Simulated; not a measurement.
# The cost of calculations on GaGe

GaGe has 2 atoms, and is taken here as neutral and with spin multiplicity 4, which need not be its ground state. A run at the full CI/cc-pVDZ level (54 basis functions) finished in 2.1 min, on 1 thread of an Arm Neoverse V2.

Neighbour distances: Ga–Ge 2.47 Å. The geometry need not be a minimum. Single points, run with an electronic-structure code. Settings: cc-pVDZ (54 functions). Hardware for each run: 1 thread of an Arm Neoverse V2.

| Method | Energy (hartree) | Correlation energy (hartree) | Wall time | Notes |
| --- | --- | --- | --- | --- |
| BLYP | −4001.89173 | – | 1.7 s | unrestricted |
| PBE | −4001.15105 | – | 1.8 s | unrestricted |
| r²SCAN | −4001.72445 | – | 3.9 s | unrestricted |
| HF | −3998.53711 | – | 1.6 s | unrestricted |
| B3LYP | −4001.84927 | – | 2.0 s | unrestricted |
| PBE0 | −4001.23816 | – | 2.0 s | unrestricted |
| ωB97M-V | −4001.53324 | – | 9.0 s | unrestricted |
| B2PLYP | −4000.91882 | – | 2.4 s | 28 frozen orbitals; unrestricted |
| MP2 | −3998.62803 | −0.09107 | 1.9 s | 28 frozen orbitals; unrestricted; density fitting; also forces |
| RPA@PBE | −3998.70137 | −0.19725 | 2.0 s | 28 frozen orbitals; unrestricted |
| SC-NEVPT2(5,5) | −3998.62904 | – | 4.0 s | frozen core; restricted open-shell |
| CCSD(T) | −3998.65921 | −0.12211 | 3.8 s | 28 frozen orbitals; unrestricted |
| CCSDT(Q) | −3998.66084 | −0.12373 | 10 s | 28 frozen orbitals; unrestricted |
| full CI | −3998.66035 | – | 2.1 min | 28 frozen orbitals; restricted open-shell |

No ratio to PBE is drawn for the higher levels, because of different settings or searches for a lower state. CCSDT(Q) lies 1.63 millihartree below CCSD(T).

The full CI run was launched with `dft run in.yaml --threads 1 --pin off --events-out ev --progress --plain --max-ram 2393MiB`.

Times are wall-clock times, each measured once on a shared host, where other jobs can slow it. The times of the program are those of a development build of December 2026. Unless noted, its times include a search for a lower state from other starts. The results hold for the settings shown, and need not be converged.
